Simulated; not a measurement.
What PBE and r²SCAN cost for Ta2PdS4

The system is a crystal of composition Ta2PdS4. A run at the r²SCAN level (7 atoms, 12×12×4 k mesh) took 1.7 min, on 1 thread of an Arm Neoverse N1.

Cell: 7 atoms, space group P-3m1, edges of 3.383, 3.383 and 13.415 Å, angles of 90°, 90° and 120°, 19.00 Å³ per atom. Single points with forces and stress, run with an electronic-structure code. Settings: no spin polarisation. Each run used 1 thread of an Arm Neoverse N1.

Method  Basis        k mesh   Gap (eV)  Pressure (GPa)  Largest force (eV/Å)  Wall time
PBE     PAW, 420 eV  6×6×2    none      0.1             0.056                 8.9 s
r²SCAN  PAW, 500 eV  12×12×4  none      −1.7            0.193                 1.7 min

No ratio is drawn from the two times, since the runs differ in settings.

The r²SCAN run was launched with:
    dft run input.yaml --threads 1 --pin off --max-ram 2560MiB --backend cpu --events-out ev --progress --plain --runs-dir out

Times are wall-clock times, each measured once on a shared host, where other jobs can slow it. The times of the program are those of a development build of December 2026. Results belong to these settings; their convergence is not shown here.
